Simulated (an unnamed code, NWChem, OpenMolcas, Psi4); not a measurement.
CH6BN: results and run times by method

CH6BN (SMILES CBN) has 9 atoms, and is taken here as neutral and with spin multiplicity 1. A run at the CCSD(T)/cc-pVDZ level (72 basis functions) needed 7.2 s in the unnamed code, on 1 thread of an Arm Neoverse V2. Every run below took under ten minutes.

Neighbour distances include: B–N 1.39 Å, B–C 1.57 Å, N–H 1.01 Å, C–H 1.09 to 1.10 Å. Single points, computed with the unnamed code. Settings: cc-pVDZ (72 functions). Hardware for each run: 1 thread of an Arm Neoverse V2.

Method   Energy (hartree)  Correlation energy (hartree)  HOMO–LUMO gap (eV)  Wall time  Notes
PBE      −121.19027        –                             6.83                3.6 s
revPBE   −121.32883        –                             6.87                3.3 s
r²SCAN   −121.29192        –                             7.51                5.7 s
HF       −120.55262        –                             16.41               1.2 s
B3LYP    −121.37682        –                             8.77                3.3 s
PBE0     −121.21682        –                             9.27                3.3 s
ωB97M-V  −121.29599        –                             13.77               30 s
B2PLYP   −121.22725        –                             –                   4.8 s      3 frozen orbitals
MP2      −120.95926        −0.40665                      –                   1.3 s      3 frozen orbitals
RPA@PBE  −121.21761        −0.68615                      –                   5.4 s      3 frozen orbitals
CCSD(T)  −121.01160        −0.45898                      –                   7.2 s      3 frozen orbitals

On like hardware and at like settings, B2PLYP took about 1.3 times as long as PBE, MP2 about 0.37 times and RPA@PBE about 1.5 times. A ratio under one can come from fewer iterations or a quieter host. No ratio to PBE is drawn for CCSD(T), since the runs differ in settings. MP2 gives 89 % of the correlation energy of CCSD(T).

The geometry is the same as above. Single points, computed with Psi4 1.11. Settings: cc-pVDZ (72 functions). Each one ran with 1 thread of an Intel Xeon at 2.5 GHz (Skylake/Cascade Lake).

Method      Energy (hartree)  Correlation energy (hartree)  HOMO–LUMO gap (eV)  Dipole (D)  Notes
revPBE      −121.32883        –                             6.88                1.79
r²SCAN      −121.29192        –                             7.52                1.74
ωB97X-V     −121.33301        –                             14.05               1.71
DSD-PBEP86  −121.09352        –                             –                   –           3 frozen orbitals; density fitting for correlation
MP2         −120.95926        −0.40665                      –                   –           3 frozen orbitals
MP3         −120.99359        −0.44097                      –                   –           3 frozen orbitals
CCSD(T)     −121.01160        −0.45898                      –                   –           3 frozen orbitals

MP2 gives 89 % of the correlation energy of CCSD(T).

The geometry is the same as above. Single points, computed with OpenMolcas 26.06. Settings: cc-pVDZ (72 functions). Each run used 1 thread of an Arm Neoverse V1.

Method   Energy (hartree)  Correlation energy (hartree)  HOMO–LUMO gap (eV)  Dipole (D)  Notes
PBE      −121.19027        –                             6.84                1.80        also forces
r²SCAN   −121.29192        –                             7.52                1.74        also forces
HF       −120.55262        –                             16.41               1.57        also forces
PBE0     −121.21682        –                             9.27                1.73        also forces
B2PLYP   −121.22725        –                             –                   –           3 frozen orbitals
MP2      −120.95926        −0.40665                      –                   –           3 frozen orbitals
CCSD(T)  −121.01160        −0.45898                      –                   –           3 frozen orbitals

MP2 gives 89 % of the correlation energy of CCSD(T).

The geometry is the same as above. Single points, computed with NWChem 7.3.0.

Method   Basis                           Energy (hartree)  Correlation energy (hartree)  HOMO–LUMO gap (eV)  Dipole (D)  Hardware                                               Notes
PBE      cc-pVDZ (72 functions)          −121.19027        –                             6.84                1.80        1 thread, Intel Xeon 6975P-C (Granite Rapids)          also forces
r²SCAN   jun-cc-pV(D+d)Z (84 functions)  −121.29632        –                             –                   1.55        1 thread, Intel Xeon Platinum 8488C (Sapphire Rapids)
HF       cc-pVDZ (72 functions)          −120.55262        –                             16.41               1.57        1 thread, Intel Xeon 6975P-C (Granite Rapids)          also forces
B3LYP    cc-pVDZ (72 functions)          −121.37682        –                             8.77                1.74        1 thread, Intel Xeon 6975P-C (Granite Rapids)          also forces
MP2      cc-pVDZ (72 functions)          −120.95926        −0.40665                      –                   –           1 thread, Intel Xeon 6975P-C (Granite Rapids)          3 frozen orbitals; also forces
CCSD(T)  cc-pVDZ (72 functions)          −121.01160        −0.45898                      –                   –           1 thread, Intel Xeon 6975P-C (Granite Rapids)          3 frozen orbitals

MP2/cc-pVDZ gives 89 % of the correlation energy of CCSD(T)/cc-pVDZ.

The CCSD(T)/cc-pVDZ (unnamed code) run was launched with:
    dft run run.yaml --threads 1 --pin off --max-ram 3480MiB --events-out events.jsonl --progress --plain --runs-dir runs

Each time is the wall time of a single run on a host shared with other jobs, which makes it rough. The unnamed code was a development build of December 2026, and later builds may differ in speed. Unless noted, its times include a search for a lower state from other starts. The results hold for the settings shown, and need not be converged.
